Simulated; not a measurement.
The cost of calculations on C5H9Al

C5H9Al (SMILES CC1=C[CH2][AlH][CH2]1) has 15 atoms, and is taken here as neutral and with spin multiplicity 1. A geometry optimisation at the PBE0/def2-SVP level (133 basis functions) took 3.1 min, on 2 threads of an Arm Neoverse N1.

Neighbour distances: Al–C 2.00 Å, C–C 1.34 to 1.51 Å, Al–H 1.54 Å, C–H 1.08 to 1.10 Å. Single points, computed with an electronic-structure code. Each run used 4 threads of an Intel Xeon Platinum 8375C (Ice Lake).

Method     Basis                     Energy (hartree)  Wall time  Notes
r²SCAN-D4  def2-SVP (133 functions)  −437.97793        1.2 s      no search from other starts
HF         STO-3G (43 functions)     −431.27016        0.16 s

No ratio is drawn from the two times, since the runs differ in settings.

Neighbour distances at the start: Al–C 1.98 to 1.99 Å, C–C 1.33 to 1.52 Å, Al–H 1.60 Å, C–H 1.05 to 1.19 Å. Geometry optimisation, computed with an electronic-structure code. Settings: def2-SVP (133 functions). PBE0 took 3.1 min on 2 threads of an Arm Neoverse N1. Result: energy −437.78142 hartree, dipole 0.22 D.

The PBE0/def2-SVP run was launched with:
    dft run input.yaml --threads 2 --pin off --max-ram 3072MiB --backend cpu --events-out ev --progress --plain --runs-dir out

Times are wall-clock times, each measured once on a shared host, where other jobs can slow it. The times of the program are those of a development build of December 2026. Unless noted, its times include a search for a lower state from other starts. The results hold for the settings shown, and need not be converged.
